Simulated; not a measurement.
The cost of calculations on As5

As5 has 5 atoms, and is taken here with a charge of +2 and with spin multiplicity 2. A run at the ωB97/def2-mTZVPP level (180 basis functions) needed 67 s, on 4 threads of an Arm Neoverse V2. Every run below took under five minutes.

Neighbour distances: As–As 2.45 to 2.59 Å. Single point, run with an electronic-structure code. Settings: def2-SVP (160 functions); restricted open-shell; no search from other starts. LDA took 6.5 s on 4 threads of an Arm Neoverse V2. Result: energy −11160.96848 hartree.

Another geometry was used too. Neighbour distances: As–As 2.26 to 2.38 Å. The geometry need not be a minimum. Single point, run with an electronic-structure code. Settings: def2-mTZVPP (180 functions); unrestricted. ωB97 took 67 s on 4 threads of an Arm Neoverse V2. Result: energy −11179.40295 hartree.

The ωB97/def2-mTZVPP run was launched with:
    dft run in.yaml --threads 4 --pin off --events-out ev --progress --plain --max-ram 4787MiB

Times are wall-clock times, each measured once on a host shared with other jobs, which makes it rough. The times of the program are those of a development build of December 2026. Unless noted, its times include a search for a lower state from other starts. Results belong to these settings; their convergence is not shown here.
